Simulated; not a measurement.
How long does r²SCAN take for Ti2TlC?

The system is a crystal of composition Ti2TlC. A relaxation of cell and atoms at the r²SCAN level (8 atoms, 12×12×4 k mesh) finished in 2.1 min, on 1 thread of an Intel Xeon Platinum 8375C (Ice Lake).

Starting cell: 8 atoms, space group P6_3/mmc, edges of 3.165, 3.165 and 14.107 Å, angles of 90°, 90° and 120°, 15.29 Å³ per atom. Relaxations of cell and atoms, computed with an electronic-structure code. Settings: no spin polarisation.

Method  Basis        k mesh   Relaxed volume (Å³/atom)  Gap (eV)  Wall time  Hardware
PBE     PAW, 420 eV  15×15×4  15.51                     none      2.7 min    1 thread, Arm Neoverse V1
r²SCAN  PAW, 500 eV  12×12×4  15.27                     none      2.1 min    1 thread, Intel Xeon Platinum 8375C (Ice Lake)

No ratio is drawn from the two times, since the runs differ in hardware and settings.

The r²SCAN run was launched with:
    dft run input.yaml --threads 1 --pin off --max-ram 2560MiB --backend cpu --events-out ev --progress --plain --runs-dir out

Times are wall-clock times, each measured once on a host shared with other jobs, which makes it rough. The program was a development build of December 2026, and later builds may differ in speed. The results hold for the settings shown, and need not be converged.
